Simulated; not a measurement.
Timings for HfHSeF3: LDA and PBE0

HfHSeF3 has 6 atoms, and is taken here with a charge of +1 and with spin multiplicity 2. A run at the PBE0/def2-TZVPD level (229 basis functions) finished in 19 s, on 2 threads of an Arm Neoverse V1. Every run below took under a minute.

Neighbour distances: Hf–Se 2.57 Å, Hf–F 1.90 Å, Se–H 1.48 Å. Single point, computed with an electronic-structure code. Settings: def2-TZVPD (229 functions); unrestricted; core potential. PBE0 took 19 s on 2 threads of an Arm Neoverse V1. Result: energy −2749.20641 hartree.

Another geometry was used too. Neighbour distances: Hf–Se 2.70 Å, Hf–F 1.49 to 2.46 Å, Se–H 1.48 Å. The geometry need not be a minimum. Single point with forces, computed with an electronic-structure code. Settings: def2-SVP (111 functions); restricted open-shell; core potential. LDA took 3.2 s on 4 threads of an Arm Neoverse V2. Result: energy −2743.38960 hartree.

The PBE0/def2-TZVPD run was launched with:
    dft run input.yaml --threads 2 --pin off --max-ram 5220MiB --events-out events.jsonl --progress --plain --runs-dir runs

Times are wall-clock times, each measured once on a host shared with other jobs, which makes it rough. The program was a development build of December 2026, and later builds may differ in speed. Unless noted, its times include a search for a lower state from other starts. Results belong to these settings; their convergence is not shown here.
